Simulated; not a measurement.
# GaNSO: results and run times by method

GaNSO has 4 atoms, and is taken here as neutral and with spin multiplicity 1. A run at the CCSD(T)/def2-TZVPP level (152 basis functions) took 1.8 min, on 1 thread of an Intel Xeon at 2.5 GHz (Skylake/Cascade Lake).

Neighbour distances: Ga–S 2.77 Å, Ga–O 2.03 Å, N–S 1.59 Å, N–O 1.30 Å. Single points, computed with an electronic-structure code. Hardware for each run: 1 thread of an Intel Xeon at 2.5 GHz (Skylake/Cascade Lake).

| Method | Basis | Energy (hartree) | Wall time | Notes |
| --- | --- | --- | --- | --- |
| r²SCAN-D4 | def2-SVP (78 functions) | −2452.39796 | 3.9 s | no search from other starts |
| HF | STO-3G (37 functions) | −2421.52535 | 2.6 s |  |

No ratio is drawn from the two times, since the runs differ in settings.

Another geometry was used too. Neighbour distances: Ga–S 2.55 Å, Ga–O 2.24 Å, N–S 1.69 Å, N–O 1.23 Å. Single point, run with an electronic-structure code. Settings: def2-TZVPP (152 functions). CCSD(T) (16 frozen orbitals) took 1.8 min on 1 thread of an Intel Xeon at 2.5 GHz (Skylake/Cascade Lake). Result: energy −2450.94476 hartree, correlation energy −0.85715 hartree.

The CCSD(T)/def2-TZVPP run was launched with `dft run input.yaml --threads 1 --pin off --max-ram 2610MiB --events-out events.jsonl --progress --plain --runs-dir runs`.

Each time is the wall time of a single run on a host shared with other jobs, which makes it rough. The times of the program are those of a development build of December 2026. Unless noted, its times include a search for a lower state from other starts. The results hold for the settings shown, and need not be converged.
